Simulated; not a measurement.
# The cost of calculations on Sn35Se36

The system is a supercell of composition Sn35Se36. A run at the HSE06 level (71 atoms, 1×1×1 shifted k mesh) took 2.8 min, on one NVIDIA H100 GPU and 4 threads of an AMD EPYC 7R13 (Zen 3), building on an earlier run.

Cell: 71 atoms, edges of 11.812, 12.624 and 13.676 Å, angles of 90°, 28.72 Å³ per atom. Single points with forces, computed with an electronic-structure code. Settings: spin-polarised; total moment held. Hardware for each run: one NVIDIA H100 GPU and 4 threads of an AMD EPYC 7R13 (Zen 3).

| Method | Basis | k mesh | Gap (eV) | Largest force (eV/Å) | Net moment (μB) | Wall time | Notes |
| --- | --- | --- | --- | --- | --- | --- | --- |
| PBE | PAW (an earlier set), 420 eV | 2×2×2 shifted | none | 0.089 | 2.00 | 50 s | started from an earlier run; also populations, field gradients and analysis of states |
| r²SCAN | PAW (an earlier set), 500 eV | 1×1×1 shifted | none | 0.270 | 2.00 | 9.9 s |  |
| HSE06 | PAW (an earlier set), 420 eV | 1×1×1 shifted | – | 0.357 | – | 2.8 min | started from an earlier run; also populations, field gradients and analysis of states |

No ratio to PBE is drawn for r²SCAN or HSE06, since the runs differ in settings. At one k point in this cell, the results of HSE06 may be off.

Times are wall-clock times, each measured once on a host shared with other jobs, which makes it rough. Other jobs may have used the GPU too. The program was a development build of December 2026, and later builds may differ in speed. With spin, its times can include a search for a lower state. The 1×1×1 mesh is coarse, and a denser one would cost more. Results belong to these settings; their convergence is not shown here.
